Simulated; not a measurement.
# How long does HSE06 take for Na3Ag13Cl16?

The system is a periodic cell of composition Na3Ag13Cl16. A run at the HSE06 level (64 atoms, 1×1×1 k mesh) finished in 21 s, on one NVIDIA GB200 GPU and 8 threads of an Arm Neoverse V2. Every run below took under a minute.

Cell: 64 atoms, space group P1, edges of 10.949 Å, angles of 90°, 20.51 Å³ per atom. Single point with forces, populations and analysis of states, run with an electronic-structure code. Settings: plane waves to 420 eV with PAW; a 1×1×1 k mesh; no spin polarisation. HSE06 took 21 s on one NVIDIA GB200 GPU and 8 threads of an Arm Neoverse V2. Result: gap 2.74 eV, largest force 0.308 eV/Å.

Starting cell: 64 atoms, space group P1, edges of 10.953 Å, angles of 90°, 20.53 Å³ per atom. Relaxation of the atoms and part of the cell, computed with an electronic-structure code. Further output: populations. Settings: plane waves to 420 eV with PAW; a 1×1×1 shifted k mesh; no spin polarisation; symmetry off. PBEsol took 3.8 s on one NVIDIA GB200 GPU and 8 threads of an Arm Neoverse V2. Result: relaxed volume 20.51 Å³/atom, gap 2.00 eV.

The HSE06 run was launched with `dft run in.yaml --threads 8 --pin off --max-ram 118750MiB --runs-dir r --events-out ev --progress --plain --backend cuda --devices 0, --max-vram 170GiB`.

Times are wall-clock times, each measured once on a shared host, where other jobs can slow it. Other jobs may have used the GPU too. The times of the program are those of a development build of December 2026. Gaps are read on the k mesh, which can miss the band edges. The results hold for the settings shown, and need not be converged.
